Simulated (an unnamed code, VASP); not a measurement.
# What r²SCAN cost for LiHf4Br2

The system is a crystal of composition LiHf4Br2. A run at the r²SCAN level (7 atoms, 12×12×2 k mesh) finished in 1.7 min in the unnamed code, on 1 thread of an Arm Neoverse V2.

Starting cell: 7 atoms, space group P3m1, edges of 3.217, 3.217 and 17.147 Å, angles of 90°, 90° and 120°, 21.96 Å³ per atom. Relaxation of cell and atoms, run with VASP 6.6.1. Settings: plane waves to 750 eV with PAW (Br, Hf_pv, Li_sv); a 12×12×2 k mesh; no spin polarisation; PBE, with 1 MPI rank on an AMD EPYC (Zen 5). Result: relaxed volume 21.76 Å³/atom, no gap.

Another cell: 7 atoms, space group P3m1, edges of 3.221, 3.221 and 17.034 Å, angles of 90°, 90° and 120°, 21.87 Å³ per atom. Single point with forces and stress, run with the unnamed code. Settings: plane waves to 500 eV with PAW; a 12×12×2 k mesh; no spin polarisation. r²SCAN took 1.7 min on 1 thread of an Arm Neoverse V2. Result: no gap, pressure −0.8 GPa, largest force 0.131 eV/Å.

The r²SCAN run was launched with `dft run input.yaml --threads 1 --pin off --max-ram 2560MiB --backend cpu --events-out ev --progress --plain --runs-dir out`.

Each time is the wall time of a single run on a host shared with other jobs, which makes it rough. The unnamed code was a development build of December 2026, and later builds may differ in speed. Results belong to these settings; their convergence is not shown here.
